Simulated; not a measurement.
# What PBE and PBE0 cost for C2H8OSi

C2H8OSi has 12 atoms, and is taken here as neutral and with spin multiplicity 3, which need not be its ground state. A run at the PBE0-D4/def2-TZVP level (178 basis functions) took 3.8 s, on 4 threads of an Arm Neoverse V1. Every run below took under ten seconds.

Neighbour distances include: Si–O 1.67 Å, Si–C 1.86 Å, C–O 1.41 Å, Si–H 1.50 Å. Single points, computed with an electronic-structure code. Settings: def2-TZVP (178 functions); unrestricted; no search from other starts. Hardware for each run: 4 threads of an Arm Neoverse V1.
- PBE-D4 (started from an earlier run): 2.7 s; energy −445.27184 hartree
- r²SCAN-D4 (started from an earlier run): 6.0 s; energy −445.49214 hartree
- PBE0-D4: 3.8 s; energy −445.29983 hartree

No ratio to PBE-D4 is drawn for r²SCAN-D4 or PBE0-D4, because of different settings or a start from an earlier run.

The PBE0-D4 run was launched with `dft run in.yaml --threads 4 --pin off --events-out ev --progress --plain --max-ram 3916MiB`.

Each time is the wall time of a single run on a shared host, where other jobs can slow it. The program was a development build of December 2026, and later builds may differ in speed. The results hold for the settings shown, and need not be converged.
